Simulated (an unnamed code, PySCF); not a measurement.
# What r²SCAN and CCSD(T) cost for C4H6ClN3

C4H6ClN3 (SMILES Cc1nnc(Cl)n1C) has 14 atoms, and is taken here as neutral and with spin multiplicity 1. A run at the CCSD(T)/def2-SVP level (146 basis functions) finished in 2.0 min in the unnamed code, on 2 threads of an Arm Neoverse N1.

Neighbour distances include: C–Cl 1.70 Å, N–N 1.36 Å, C–N 1.30 to 1.44 Å, C–C 1.48 Å. Single points, computed with the unnamed code. Each run used 2 threads of an Arm Neoverse N1.
- MP2 (def2-TZVPP, 343 functions; 12 frozen orbitals): 35 s; energy −779.35854 hartree, correlation energy −1.44722 hartree
- CCSD(T) (def2-SVP, 146 functions; 12 frozen orbitals): 2.0 min; energy −778.64940 hartree, correlation energy −1.25726 hartree

No cost ratio is given, since the runs differ in settings.

Another geometry was used too. Neighbour distances include: C–Cl 1.69 Å, N–N 1.34 Å, C–N 1.30 to 1.43 Å, C–C 1.48 Å. NMR calculation with field gradients, run with PySCF 2.14.0 (with in-house routines). Settings: pcSseg-1 (173 functions); density fitting; PBE0. Result: mean C shielding 100.2 ppm, mean H shielding 28.73 ppm, HOMO–LUMO gap 7.47 eV.

Neighbour distances include: C–Cl 1.69 Å, N–N 1.34 Å, C–N 1.30 to 1.43 Å, C–C 1.48 Å. Single point, run with the unnamed code. Settings: def2-SVP (146 functions); no search from other starts. r²SCAN-D4 took 6.6 s on 2 threads of an Arm Neoverse N1. Result: energy −779.88437 hartree.

The CCSD(T)/def2-SVP run was launched with `dft run input.yaml --threads 2 --pin off --max-ram 5220MiB --events-out events.jsonl --progress --plain --runs-dir runs`.

Each time is the wall time of a single run on a shared host, where other jobs can slow it. The times of the unnamed code are those of a development build of December 2026. Unless noted, its times include a search for a lower state from other starts. Results belong to these settings; their convergence is not shown here.
